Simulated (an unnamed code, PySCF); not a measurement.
# The cost of calculations on Sn2F4

Sn2F4 has 6 atoms, and is taken here as neutral and with spin multiplicity 1. A run at the CCSD(T)/def2-SVP level (108 basis functions) needed 4.5 s in the unnamed code, on 4 threads of an AMD EPYC 9R45 (Zen 5), building on an earlier run.

Neighbour distances: Sn–F 1.95 to 2.16 Å. Single points, computed with the unnamed code. Settings: no search from other starts; core potential; started from an earlier run. Hardware for each run: 4 threads of an AMD EPYC 9R45 (Zen 5).

| Method | Basis | Energy (hartree) | Correlation energy (hartree) | HOMO–LUMO gap (eV) | Dipole (D) | Wall time | Notes |
| --- | --- | --- | --- | --- | --- | --- | --- |
| PBE-D4 | def2-TZVP (224 functions) | −828.03235 | – | 4.27 | 4.86 | 0.90 s | also forces |
| revPBE-D4 | def2-TZVP (224 functions) | −828.36628 | – | 4.30 | – | 0.70 s |  |
| r²SCAN-D4 | def2-TZVP (224 functions) | −828.40138 | – | 4.77 | – | 1.2 s |  |
| PBE0-D4 | def2-TZVP (224 functions) | −828.02591 | – | 6.15 | – | 1.1 s |  |
| ωB97M-V | def2-TZVP (224 functions) | −828.21617 | – | 9.99 | – | 2.9 s |  |
| CCSD(T) | def2-SVP (108 functions) | −825.30343 | −0.97080 | – | – | 4.5 s | 12 frozen orbitals |

No ratio to PBE-D4/def2-TZVP is drawn for the higher levels, since the runs differ in settings.

Another geometry was used too. Neighbour distances: Sn–F 2.08 to 2.39 Å. Single points with forces, run with PySCF 2.14.0. Settings: def2-SVP (108 functions); core potential. Hardware for each run: 1 thread of an Intel Xeon at 2.5 GHz (Skylake/Cascade Lake).

| Method | Energy (hartree) | Correlation energy (hartree) | HOMO–LUMO gap (eV) | Dipole (D) | Notes |
| --- | --- | --- | --- | --- | --- |
| PBE | −827.46001 | – | 3.82 | 0.02 |  |
| r²SCAN | −827.81399 | – | 4.31 | 0.02 |  |
| HF | −824.27213 | – | 11.46 | 0.03 |  |
| PBE0 | −827.44606 | – | 5.81 | 0.02 |  |
| MP2 | −825.21302 | −0.94089 | – | – | 12 frozen orbitals |

The CCSD(T)/def2-SVP run was launched with `dft run in.yaml --threads 4 --pin off --events-out ev --progress --plain --max-ram 4787MiB`.

Each time is the wall time of a single run on a shared host, where other jobs can slow it. The unnamed code was a development build of December 2026, and later builds may differ in speed. Results belong to these settings; their convergence is not shown here.
